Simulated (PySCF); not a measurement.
# C7H5F3: results and run times by method

C7H5F3 (SMILES FC1=CC2(C(F)F)C=CC12) has 15 atoms, and is taken here as neutral and with spin multiplicity 1. An NMR calculation at the PBE0/pcSseg-0 level (100 basis functions) finished in 10 s in PySCF, on 1 thread of an Arm Neoverse V2.

Neighbour distances: C–F 1.33 to 1.36 Å, C–C 1.33 to 1.56 Å, C–H 1.07 to 1.10 Å. NMR calculations, computed with PySCF 2.14.0 (with in-house routines). Settings: density fitting. Each run used 1 thread of an Arm Neoverse V2.
- BP86 (pcseg-1, 165 functions; continuum solvent, chloroform): 17 s; mean C shielding 74.4 ppm, mean H shielding 25.62 ppm, HOMO–LUMO gap 4.46 eV
- OLYP (6-31G*, 150 functions): 29 s; mean C shielding 86.6 ppm, mean H shielding 26.76 ppm, HOMO–LUMO gap 4.48 eV
- PBE0 (pcSseg-0, 100 functions; continuum solvent, acetone): 10 s; mean C shielding 70.1 ppm, mean H shielding 26.78 ppm, HOMO–LUMO gap 6.83 eV

No ratio to BP86/pcseg-1 is drawn for PBE0/pcSseg-0, since the runs differ in settings.

Times are wall-clock times, each measured once on a shared host, where other jobs can slow it. The results hold for the settings shown, and need not be converged.
